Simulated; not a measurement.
# CH6B2Si: results and run times by method

CH6B2Si has 10 atoms, and is taken here as neutral and with spin multiplicity 1. A run at the CCSD(T)/def2-TZVPP level (219 basis functions) finished in 74 s, on 2 threads of an Arm Neoverse V1. Every run below took under five minutes.

Neighbour distances include: Si–C 1.86 Å, B–C 1.39 Å, B–B 1.62 Å, Si–H 1.49 Å. Single points, run with an electronic-structure code. Settings: def2-TZVPP (219 functions). Hardware for each run: 2 threads of an Arm Neoverse V1.

| Method | Energy (hartree) | Correlation energy (hartree) | HOMO–LUMO gap (eV) | Wall time | Notes |
| --- | --- | --- | --- | --- | --- |
| PBE-D4 | −380.56933 | – | – | 2.5 s |  |
| r²SCAN-D4 | −380.77677 | – | – | 4.7 s |  |
| B3LYP-D4 | −380.91782 | – | – | 2.8 s |  |
| PBE0-D4 | −380.61800 | – | 4.61 | 3.1 s |  |
| ωB97M-V | −380.78374 | – | – | 11 s |  |
| CCSD(T) | −380.18311 | −0.55130 | – | 74 s | 8 frozen orbitals |

With matching settings and hardware, r²SCAN-D4 took about 1.9 times as long as PBE-D4, ωB97M-V about 4.2 times and CCSD(T) about 29 times.

The CCSD(T) run was launched with `dft run in.yaml --threads 2 --pin off --events-out ev --progress --plain --max-ram 4352MiB`.

Each time is the wall time of a single run on a host shared with other jobs, which makes it rough. The times of the program are those of a development build of December 2026. Unless noted, its times include a search for a lower state from other starts. The results hold for the settings shown, and need not be converged.
